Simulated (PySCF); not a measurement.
# The cost of calculations on C2H6B2O

C2H6B2O (SMILES BOBC=C) has 11 atoms, and is taken here as neutral and with spin multiplicity 1. A TDDFT calculation at the PBE0/def2-SVPD level (151 basis functions) took 9.7 s in PySCF, on 1 thread of an Arm Neoverse V2.

Neighbour distances include: B–O 1.29 to 1.30 Å, C–C 1.33 Å, B–C 1.57 Å, C–H 1.08 to 1.09 Å. TDDFT calculations with polarisability, run with PySCF 2.14.0 (with in-house routines). Settings: density fitting. Each one ran with 1 thread of an Arm Neoverse V2.
- PBE (aug-cc-pVDZ, 169 functions; 1 singlet and 2 triplets; also fields on a grid): 20 s; lowest singlet excitation 5.08 eV, HOMO–LUMO gap 4.58 eV
- PBE0 (def2-SVPD, 151 functions; 6 singlets and 2 triplets): 9.7 s; lowest singlet excitation 5.58 eV, HOMO–LUMO gap 6.75 eV

No cost ratio is given, since the runs differ in settings.

Times are wall-clock times, each measured once on a shared host, where other jobs can slow it. Results belong to these settings; their convergence is not shown here.
